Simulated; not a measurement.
# The cost of calculations on WSi54

The system is a supercell of composition WSi54 with a charge of +2 per cell. A run at the HSE06 level (55 atoms, 1×1×1 shifted k mesh) took 3.4 min, on 8 threads of an Arm Neoverse V2, building on an earlier run. Every run below took under five minutes.

Cell: 55 atoms, edges of 11.603 Å, angles of 60°, 20.08 Å³ per atom. Single points with forces, run with an electronic-structure code. Settings: spin-polarised; total moment held. Hardware for each run: 8 threads of an Arm Neoverse V2.
- PBE (plane waves to 420 eV with PAW (an earlier set); 2×2×2 shifted mesh; started from an earlier run; also populations, field gradients and analysis of states): 26 s; gap 0.09 eV, largest force 0.009 eV/Å, net moment 2.00 μB
- r²SCAN (plane waves to 500 eV with PAW (an earlier set); 2×2×2 shifted mesh): 2.1 min; gap 0.23 eV, largest force 0.140 eV/Å, net moment 2.00 μB
- HSE06 (plane waves to 420 eV with PAW (an earlier set); 1×1×1 shifted mesh; started from an earlier run; also populations, field gradients and analysis of states): 3.4 min; largest force 0.588 eV/Å

No ratio to PBE is drawn for r²SCAN or HSE06, since the runs differ in settings. At one k point in this cell, the results of HSE06 may be off.

The HSE06 run was launched with `dft run input.yaml --threads 8 --pin off --max-ram 18841MiB --backend cpu --events-out ev --progress --plain --runs-dir out`.

Times are wall-clock times, each measured once on a shared host, where other jobs can slow it. The times of the program are those of a development build of December 2026. With spin, its times can include a search for a lower state. Gaps lie between the cell's highest filled and lowest empty level on the k mesh. The results hold for the settings shown, and need not be converged.
